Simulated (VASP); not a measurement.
# Th3Ge at 2 levels of theory: results, times and hardware

The system is a crystal of composition Th3Ge. A run at the HSE06 level (4 atoms, 2×2×2 k mesh) finished in 4.5 min in VASP, with 1 MPI rank on an AMD EPYC 9R14 (Zen 4). Every run below took under five minutes.

Cell: 4 atoms, space group Fm-3m, edges of 5.601 Å, angles of 60°, 31.06 Å³ per atom. Single points, run with VASP 6.6.1. Settings: no spin polarisation. Each one ran with 1 MPI rank on an AMD EPYC 9R14 (Zen 4).

| Method | Basis | k mesh | Gap (eV) | Pressure (GPa) | Wall time | Notes |
| --- | --- | --- | --- | --- | --- | --- |
| PBE | PAW (Ge_d, Th), 500 eV | 7×7×7 | none | −4.2 | 84 s |  |
| HSE06 | PAW (Ge_d, Th), 410 eV | 2×2×2 | none | −7.0 | 4.5 min | also fields on a grid |

No cost ratio is given, since the runs differ in settings. The time of HSE06 includes a first step with PBE, which took 18 s.

Each step of the HSE06 run was launched with `mpirun -np 1 vasp_std > vasp.out`.

Times are wall-clock times, each measured once on a host shared with other jobs, which makes it rough. The 2×2×2 mesh is coarse, and a denser one would cost more. The results hold for the settings shown, and need not be converged.
